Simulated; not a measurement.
# B4H8O10 at 2 levels of theory: results, times and hardware

B4H8O10 has 22 atoms, and is taken here as neutral and with spin multiplicity 3, which need not be its ground state. A run at the PBE0-D4/def2-SVP level (236 basis functions) took 34 s, on 4 threads of an Arm Neoverse V2.

Neighbour distances: B–O 1.36 to 1.41 Å, O–H 0.97 to 0.99 Å. No bond of normal length joins B3H5O7 and BH3O3, which come within 1.89 Å. Single points, computed with an electronic-structure code. Settings: def2-SVP (236 functions); unrestricted; no search from other starts. Each run used 4 threads of an Arm Neoverse V2.

| Method | Energy (hartree) | Wall time | Notes |
| --- | --- | --- | --- |
| PBE-D4 | −855.29237 | 19 s | started from an earlier run |
| PBE0-D4 | −855.26495 | 34 s |  |

No ratio is drawn from the two times, since the runs differ in settings.

The PBE0-D4 run was launched with `dft run in.yaml --threads 4 --pin off --events-out ev --progress --plain --max-ram 6963MiB`.

Times are wall-clock times, each measured once on a host shared with other jobs, which makes it rough. The program was a development build of December 2026, and later builds may differ in speed. The results hold for the settings shown, and need not be converged.
